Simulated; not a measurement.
# How long does CCSD(T) take for CdH4O2Cl2?

CdH4O2Cl2 has 9 atoms, and is taken here with a charge of +1 and with spin multiplicity 2. A run at the CCSD(T)/def2-SVP level (115 basis functions) finished in 2.0 min, on 4 threads of an Arm Neoverse V1, building on an earlier run. Every run below took under five minutes.

Neighbour distances: Cd–Cl 2.36 Å, Cd–O 2.39 Å, O–H 0.96 to 0.97 Å. Single points, run with an electronic-structure code. Settings: unrestricted; no search from other starts; core potential; started from an earlier run. Each run used 4 threads of an Arm Neoverse V1.

| Method | Basis | Energy (hartree) | Correlation energy (hartree) | Wall time | Notes |
| --- | --- | --- | --- | --- | --- |
| PBE-D4 | def2-TZVP (200 functions) | −1240.35378 | – | 9.5 s |  |
| r²SCAN-D4 | def2-TZVP (200 functions) | −1240.80487 | – | 25 s |  |
| PBE0-D4 | def2-TZVP (200 functions) | −1240.40292 | – | 14 s |  |
| CCSD(T) | def2-SVP (115 functions) | −1238.32355 | −1.06343 | 2.0 min | 12 frozen orbitals |

No ratio to PBE-D4/def2-TZVP is drawn for r²SCAN-D4/def2-TZVP, PBE0-D4/def2-TZVP or CCSD(T)/def2-SVP, because of different settings or a start from an earlier run.

The CCSD(T)/def2-SVP run was launched with `dft run in.yaml --threads 4 --pin off --events-out ev --progress --plain --max-ram 3916MiB`.

Each time is the wall time of a single run on a host shared with other jobs, which makes it rough. The times of the program are those of a development build of December 2026. The results hold for the settings shown, and need not be converged.
